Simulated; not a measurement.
# Ba4Te3: results and run times by method

Ba4Te3 has 7 atoms, and is taken here with a charge of +1 and with spin multiplicity 2. A run at the RPA@PBE/def2-TZVP level (310 basis functions) took 54 s, on 4 threads of an Arm Neoverse V2, building on an earlier run. Every run below took under five minutes.

Neighbour distances: Ba–Ba 4.56 to 4.68 Å, Ba–Te 3.24 to 3.33 Å. Single points, run with an electronic-structure code. Settings: def2-TZVP (310 functions); unrestricted; no search from other starts; core potential; started from an earlier run. Each run used 4 threads of an Arm Neoverse V2.
- PBE-D4: 18 s; energy −906.38184 hartree
- r²SCAN-D4: 51 s; energy −906.69105 hartree
- BHLYP-D4: 61 s; energy −905.87665 hartree
- PBE0-D4: 53 s; energy −906.36791 hartree
- MP2 (12 frozen orbitals): 35 s; energy −903.84447 hartree, correlation energy −2.03919 hartree
- RPA@PBE (12 frozen orbitals): 54 s; energy −904.49551 hartree, correlation energy −2.77108 hartree

No ratio to PBE-D4 is drawn for the higher levels, because of a start from an earlier run.

The RPA@PBE run was launched with `dft run in.yaml --threads 4 --pin off --events-out ev --progress --plain --max-ram 6963MiB`.

Times are wall-clock times, each measured once on a shared host, where other jobs can slow it. The times of the program are those of a development build of December 2026. The results hold for the settings shown, and need not be converged.
